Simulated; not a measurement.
# What HF and r²SCAN cost for LiGeSiH3ClF

LiGeSiH3ClF has 8 atoms, and is taken here as neutral and with spin multiplicity 1. A run at the r²SCAN-D4/def2-SVP level (106 basis functions) finished in 2.1 s, on 2 threads of an Arm Neoverse V2. Every run below took under ten seconds.

Neighbour distances include: Ge–Cl 2.22 Å, Ge–Si 2.64 Å, Li–Ge 2.81 Å, Si–F 1.69 Å. Single points, run with an electronic-structure code. Each run used 2 threads of an Arm Neoverse V2.

| Method | Basis | Energy (hartree) | Wall time | Notes |
| --- | --- | --- | --- | --- |
| r²SCAN-D4 | def2-SVP (106 functions) | −2935.22810 | 2.1 s | no search from other starts |
| HF | STO-3G (49 functions) | −2899.09979 | 0.22 s |  |

No cost ratio is given, since the runs differ in settings.

The r²SCAN-D4/def2-SVP run was launched with `dft run input.yaml --threads 2 --pin off --max-ram 4350MiB --events-out events.jsonl --progress --plain --runs-dir runs`.

Each time is the wall time of a single run on a host shared with other jobs, which makes it rough. The times of the program are those of a development build of December 2026. Unless noted, its times include a search for a lower state from other starts. The results hold for the settings shown, and need not be converged.
